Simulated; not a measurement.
# What HF and r²SCAN cost for C3H9AlO3

C3H9AlO3 (SMILES COC(C)[O][AlH][OH]) has 16 atoms, and is taken here as neutral and with spin multiplicity 1. A run at the r²SCAN-D4/def2-SVP level (147 basis functions) took 3.3 s, on 2 threads of an Arm Neoverse V2. Every run below took under ten seconds.

Neighbour distances include: Al–O 1.64 to 1.65 Å, C–O 1.38 to 1.41 Å, C–C 1.52 Å, Al–H 1.50 Å. Single points, run with an electronic-structure code. Each run used 2 threads of an Arm Neoverse V2.

| Method | Basis | Energy (hartree) | HOMO–LUMO gap (eV) | Wall time | Notes |
| --- | --- | --- | --- | --- | --- |
| r²SCAN-D4 | def2-SVP (147 functions) | −587.36962 | 6.27 | 3.3 s | no search from other starts |
| HF | STO-3G (48 functions) | −578.03578 | – | 0.26 s |  |

No ratio is drawn from the two times, since the runs differ in settings.

The r²SCAN-D4/def2-SVP run was launched with `dft run input.yaml --threads 2 --pin off --max-ram 6090MiB --events-out events.jsonl --progress --plain --runs-dir runs`.

Times are wall-clock times, each measured once on a host shared with other jobs, which makes it rough. The program was a development build of December 2026, and later builds may differ in speed. Unless noted, its times include a search for a lower state from other starts. The results hold for the settings shown, and need not be converged.
